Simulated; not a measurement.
# What r²SCAN and CCSD(T) cost for Si3H6BrF

Si3H6BrF (SMILES F[SiH2][SiH2][SiH2]Br) has 11 atoms, and is taken here as neutral and with spin multiplicity 1. A run at the CCSD(T)/def2-SVP level (130 basis functions) finished in 14 s, on 2 threads of an Intel Xeon Platinum 8488C (Sapphire Rapids). Every run below took under a minute.

Neighbour distances: Si–Br 2.26 Å, Si–Si 2.36 Å, Si–F 1.64 Å, Si–H 1.49 to 1.50 Å. Single points, run with an electronic-structure code. Hardware for each run: 2 threads of an Intel Xeon Platinum 8488C (Sapphire Rapids).
- MP2 (def2-TZVPP, 289 functions; 25 frozen orbitals): 9.0 s; energy −3543.22485 hartree, correlation energy −0.89170 hartree
- CCSD(T) (def2-SVP, 130 functions; 25 frozen orbitals): 14 s; energy −3542.35642 hartree, correlation energy −0.78366 hartree

No cost ratio is given, since the runs differ in settings.

Another geometry was used too. Neighbour distances: Si–Br 2.24 Å, Si–Si 2.31 to 2.33 Å, Si–F 1.62 Å, Si–H 1.46 to 1.47 Å. Single point, run with an electronic-structure code. Settings: def2-SVP (130 functions); no search from other starts. r²SCAN-D4 took 1.9 s on 2 threads of an Intel Xeon Platinum 8488C (Sapphire Rapids). Result: energy −3545.37357 hartree, HOMO–LUMO gap 5.02 eV.

The CCSD(T)/def2-SVP run was launched with `dft run input.yaml --threads 2 --pin off --max-ram 5220MiB --events-out events.jsonl --progress --plain --runs-dir runs`.

Times are wall-clock times, each measured once on a shared host, where other jobs can slow it. The times of the program are those of a development build of December 2026. Unless noted, its times include a search for a lower state from other starts. The results hold for the settings shown, and need not be converged.
